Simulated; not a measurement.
# AlBH3Cl: results and run times by method

AlBH3Cl has 6 atoms, and is taken here as neutral and with spin multiplicity 1. A run at the CCSD(T)/def2-TZVPP level (157 basis functions) needed 14 s, on 2 threads of an Arm Neoverse V1. Every run below took under a minute.

Neighbour distances: Al–Cl 2.11 Å, Al–B 2.11 Å, Al–H 1.58 Å, B–H 1.20 Å. Single points, computed with an electronic-structure code. Settings: def2-TZVPP (157 functions). Hardware for each run: 2 threads of an Arm Neoverse V1.
- PBE-D4: 1.4 s; energy −728.94678 hartree
- r²SCAN-D4: 3.0 s; energy −729.24456 hartree
- B3LYP-D4: 2.2 s; energy −729.37797 hartree
- PBE0-D4: 2.0 s; energy −729.01888 hartree, HOMO–LUMO gap 5.09 eV
- ωB97M-V: 6.0 s; energy −729.26244 hartree
- CCSD(T) (11 frozen orbitals): 14 s; energy −728.32579 hartree, correlation energy −0.42065 hartree

On like hardware and at like settings, r²SCAN-D4 took about 2.1 times as long as PBE-D4, ωB97M-V about 4.1 times and CCSD(T) about 9.3 times.

The CCSD(T) run was launched with `dft run in.yaml --threads 2 --pin off --events-out ev --progress --plain --max-ram 4352MiB`.

Times are wall-clock times, each measured once on a host shared with other jobs, which makes it rough. The times of the program are those of a development build of December 2026. Unless noted, its times include a search for a lower state from other starts. The results hold for the settings shown, and need not be converged.
